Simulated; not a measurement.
BSnSiH6: results and run times by method

BSnSiH6 has 9 atoms, and is taken here as neutral and with spin multiplicity 2. A run at the r²SCAN-D4/def2-SVP level (88 basis functions) finished in 4.2 s, on 2 threads of an Arm Neoverse V2. Every run below took under ten seconds.

Neighbour distances: Sn–Si 2.82 Å, B–Si 2.09 Å, Si–H 1.49 to 1.56 Å, B–H 1.18 to 1.22 Å. No bond of normal length joins BSnSiH5 and H, which come within 2.16 Å. Single points, run with an electronic-structure code. Settings: unrestricted. Hardware for each run: 2 threads of an Arm Neoverse V2.

Method     Basis                    Energy (hartree)  Wall time  Notes
r²SCAN-D4  def2-SVP (88 functions)  −532.00805        4.2 s      no search from other starts; core potential
HF         STO-3G (47 functions)    −6276.50467       4.5 s

No cost ratio is given, since the runs differ in settings. ⟨S²⟩ of the unrestricted determinant reaches 1.36, against 0.75 for a pure spin state.

The r²SCAN-D4/def2-SVP run was launched with:
    dft run input.yaml --threads 2 --pin off --max-ram 4350MiB --events-out events.jsonl --progress --plain --runs-dir runs

Times are wall-clock times, each measured once on a host shared with other jobs, which makes it rough. The program was a development build of December 2026, and later builds may differ in speed. Unless noted, its times include a search for a lower state from other starts. Results belong to these settings; their convergence is not shown here.
